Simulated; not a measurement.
# How long does r²SCAN take for SiN2S?

SiN2S (SMILES [Si]=NN=S) has 4 atoms, and is taken here as neutral and with spin multiplicity 1. A run at the r²SCAN-D4/def2-SVP level (64 basis functions) took 1.4 s, on 1 thread of an Intel Xeon 6975P-C (Granite Rapids). Every run below took under ten seconds.

Neighbour distances: N–S 1.58 Å, Si–N 1.62 Å, N–N 1.26 Å. Single points, run with an electronic-structure code. Each run used 1 thread of an Intel Xeon 6975P-C (Granite Rapids).

| Method | Basis | Energy (hartree) | HOMO–LUMO gap (eV) | Wall time | Notes |
| --- | --- | --- | --- | --- | --- |
| r²SCAN-D4 | def2-SVP (64 functions) | −796.67987 | 0.65 | 1.4 s | no search from other starts |
| HF | STO-3G (28 functions) | −786.11388 | – | 0.12 s |  |

No ratio is drawn from the two times, since the runs differ in settings.

The r²SCAN-D4/def2-SVP run was launched with `dft run input.yaml --threads 1 --pin off --max-ram 2610MiB --events-out events.jsonl --progress --plain --runs-dir runs`.

Each time is the wall time of a single run on a shared host, where other jobs can slow it. The program was a development build of December 2026, and later builds may differ in speed. Unless noted, its times include a search for a lower state from other starts. Results belong to these settings; their convergence is not shown here.
